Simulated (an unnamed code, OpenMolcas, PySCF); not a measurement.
# The cost of calculations on C2H7AlO

C2H7AlO has 11 atoms, and is taken here as neutral and with spin multiplicity 1. A run at the CCSD(T)/def2-TZVPP level (233 basis functions) took 42 s in the unnamed code, on 8 threads of an Intel Xeon at 2.5 GHz.

Neighbour distances: Al–O 1.70 Å, Al–C 1.95 Å, O–H 0.96 Å, C–H 1.09 to 1.10 Å. Single points, computed with the unnamed code. Each one ran with 8 threads of an Intel Xeon at 2.5 GHz.

| Method | Basis | Energy (hartree) | Correlation energy (hartree) | HOMO–LUMO gap (eV) | Wall time | Notes |
| --- | --- | --- | --- | --- | --- | --- |
| LDA | def2-TZVPP (233 functions) | −395.85570 | – | – | 1.5 s |  |
| PBE-D4 | def2-TZVPP (233 functions) | −397.89551 | – | – | 1.8 s |  |
| B97M-V | def2-TZVPP (233 functions) | −398.14890 | – | – | 5.5 s |  |
| r²SCAN-D4 | def2-TZVPP (233 functions) | −398.11452 | – | – | 3.1 s |  |
| B3LYP-D4 | def2-TZVPP (233 functions) | −398.27118 | – | – | 2.4 s |  |
| PBE0-D4 | def2-TZVPP (233 functions) | −397.93457 | – | 7.73 | 2.7 s |  |
| ωB97M-V | def2-TZVPP (233 functions) | −398.13571 | – | – | 5.5 s |  |
| PBE-QIDH | def2-TZVPP (233 functions) | −397.82327 | – | – | 4.3 s | 8 frozen orbitals |
| MP2 | def2-QZVPP (451 functions) | −397.48772 | −0.73244 | – | 17 s | 8 frozen orbitals |
| RPA@PBE | def2-TZVPP (233 functions) | −397.83356 | −1.13458 | – | 6.5 s | 8 frozen orbitals |
| CCSD(T) | def2-TZVPP (233 functions) | −397.48621 | −0.74594 | – | 42 s | 8 frozen orbitals |

At the same numerical settings on the same kind of machine, PBE-QIDH/def2-TZVPP took about 2.4 times as long as PBE-D4/def2-TZVPP, RPA@PBE/def2-TZVPP about 3.6 times and CCSD(T)/def2-TZVPP about 23 times. No ratio to PBE-D4/def2-TZVPP is drawn for MP2/def2-QZVPP, since the runs differ in settings.

Neighbour distances: Al–O 1.70 Å, Al–C 1.95 Å, O–H 0.96 Å, C–H 1.09 to 1.10 Å. Single points, run with PySCF 2.14.0. Settings: cc-pVDZ (95 functions).

| Method | Energy (hartree) | Correlation energy (hartree) | HOMO–LUMO gap (eV) | Dipole (D) | Hardware | Notes |
| --- | --- | --- | --- | --- | --- | --- |
| PBE | −397.79898 | – | 5.57 | 1.25 | 1 thread, Intel Xeon at 2.5 GHz (Skylake/Cascade Lake) |  |
| r²SCAN | −398.02788 | – | 6.24 | 1.31 | 1 thread, Intel Xeon at 2.5 GHz (Skylake/Cascade Lake) |  |
| B3LYP | −398.16720 | – | 7.23 | 1.31 | 1 thread, Intel Xeon at 2.5 GHz (Skylake/Cascade Lake) |  |
| B2PLYP | −397.85842 | – | – | – | 1 thread, Intel Xeon at 2.7 GHz | 8 frozen orbitals |
| CCSD(T) | −397.27138 | −0.60858 | – | – | 1 thread, Intel Xeon at 2.5 GHz (Skylake/Cascade Lake) | 8 frozen orbitals |

The geometry is the same as just above. Single points, computed with OpenMolcas 26.06. Settings: cc-pVDZ (95 functions). Hardware for each run: 1 thread of an AMD EPYC 7R43 (Zen 3).

| Method | Energy (hartree) | Correlation energy (hartree) | HOMO–LUMO gap (eV) | Dipole (D) | Notes |
| --- | --- | --- | --- | --- | --- |
| PBE | −397.79898 | – | 5.57 | 1.25 | also forces |
| r²SCAN | −398.02789 | – | 6.24 | 1.31 | also forces |
| HF | −396.66280 | – | 13.55 | 1.51 | also forces |
| PBE0 | −397.84652 | – | 7.69 | 1.34 | also forces |
| B2PLYP | −397.85842 | – | – | – | 8 frozen orbitals |
| MP2 | −397.21206 | −0.54925 | – | – | 8 frozen orbitals |
| CCSD(T) | −397.27138 | −0.60858 | – | – | 8 frozen orbitals |

MP2 gives 90 % of the correlation energy of CCSD(T).

Neighbour distances at the start: Al–O 1.69 Å, Al–C 1.95 to 1.97 Å, O–H 0.98 Å, C–H 1.09 to 1.10 Å. Geometry optimisation, computed with the unnamed code. Settings: def2-TZVP (172 functions). PBE0-D4 took 16 s on one NVIDIA H100 GPU and 2 threads of an AMD EPYC 7R13 (Zen 3). Result: energy −397.93060 hartree, dipole 1.32 D.

The CCSD(T)/def2-TZVPP run was launched with `dft run in.yaml --threads 8 --pin off --events-out ev --progress --plain --max-ram 19148MiB`.

Times are wall-clock times, each measured once on a host shared with other jobs, which makes it rough. Other jobs may have used the GPU too. The times of the unnamed code are those of a development build of December 2026. Unless noted, its times include a search for a lower state from other starts. The results hold for the settings shown, and need not be converged.
